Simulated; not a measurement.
# How long does r²SCAN take for SrLaNiO4?

The system is a crystal of composition SrLaNiO4. A relaxation of cell and atoms at the r²SCAN level (7 atoms, 12×12×12 k mesh) took 6.8 min, on 8 threads of an Intel Xeon Platinum 8488C (Sapphire Rapids). Every run below took under ten minutes.

Starting cell: 7 atoms, space group I4mm, edges of 6.831 Å, angles of 147°, 147° and 47.3°, 13.44 Å³ per atom. Relaxations of cell and atoms, run with an electronic-structure code. Further output: populations. Settings: a 12×12×12 k mesh; spin-polarised.

| Method | Basis | Relaxed volume (Å³/atom) | Gap (eV) | Net moment (μB) | Wall time | Hardware | Notes |
| --- | --- | --- | --- | --- | --- | --- | --- |
| PBE+U | PAW, 420 eV | 13.27 | none | 1.00 | 3.4 min | 8 threads, Arm Neoverse V1 | U = 3 eV on Ni |
| PBEsol+U | PAW, 420 eV | 12.84 | none | 1.00 | 4.1 min | 8 threads, Arm Neoverse V1 | U = 6.2 eV on Ni |
| r²SCAN | PAW, 500 eV | 12.91 | none | 1.00 | 6.8 min | 8 threads, Intel Xeon Platinum 8488C (Sapphire Rapids) | also fields on a grid |

No ratio to PBE+U is drawn for r²SCAN, since the runs differ in hardware and settings.

The r²SCAN run was launched with `dft run input.yaml --threads 8 --pin off --max-ram 14336MiB --backend cpu --events-out ev --progress --plain --runs-dir out`.

Each time is the wall time of a single run on a shared host, where other jobs can slow it. The times of the program are those of a development build of December 2026. Some runs may not have reached the lowest state. Results belong to these settings; their convergence is not shown here.
